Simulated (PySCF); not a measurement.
# LaSiH3OF2: results and run times by method

LaSiH3OF2 has 8 atoms, and is taken here as neutral and with spin multiplicity 1. A run at the CCSD(T)/def2-TZVP level (188 basis functions) needed 12 min in PySCF, on 2 threads of an Intel Xeon Platinum 8488C (Sapphire Rapids).

Neighbour distances include: La–Si 3.82 Å, La–F 2.14 to 2.15 Å, La–O 2.20 Å, Si–O 1.63 Å. Single points, computed with PySCF 2.14.0. Settings: density fitting; core potential. Each one ran with 2 threads of an Intel Xeon Platinum 8488C (Sapphire Rapids).

| Method | Basis | Energy (hartree) | Correlation energy (hartree) | HOMO–LUMO gap (eV) | Dipole (D) | Wall time | Notes |
| --- | --- | --- | --- | --- | --- | --- | --- |
| PBE-D4 | def2-TZVPP (233 functions) | −597.79926 | – | 4.07 | 4.03 | 20 s |  |
| SVWN5 | def2-TZVPP (233 functions) | −595.15496 | – | 4.10 | 3.98 | 14 s |  |
| r²SCAN-D4 | def2-TZVPP (233 functions) | −598.07034 | – | 4.94 | 4.19 | 32 s |  |
| B3LYP-D4 | def2-TZVPP (233 functions) | −598.24914 | – | 5.62 | 4.23 | 14 s |  |
| PBE0-D4 | def2-TZVPP (233 functions) | −597.80121 | – | 6.16 | 4.23 | 15 s |  |
| ωB97M-V | def2-TZVPP (233 functions) | −598.02234 | – | 9.44 | 4.33 | 75 s |  |
| B2PLYP | def2-TZVPP (233 functions) | −597.84553 | – | – | – | 15 s | 8 frozen orbitals |
| MP2 | def2-TZVPP (233 functions) | −597.10401 | −1.11602 | – | – | 4.5 s | 8 frozen orbitals |
| CCSD(T) | def2-TZVP (188 functions) | −597.10924 | −1.13019 | – | – | 12 min | 8 frozen orbitals |

At the same numerical settings on the same kind of machine, ωB97M-V/def2-TZVPP took about 3.8 times as long as PBE-D4/def2-TZVPP, B2PLYP/def2-TZVPP about 0.78 times and MP2/def2-TZVPP about 0.23 times. A ratio under one can come from fewer iterations or a quieter host. No ratio to PBE-D4/def2-TZVPP is drawn for CCSD(T)/def2-TZVP, since the runs differ in settings.

The CCSD(T)/def2-TZVP run was launched with `python input.py`.

Each time is the wall time of a single run on a shared host, where other jobs can slow it. The results hold for the settings shown, and need not be converged.
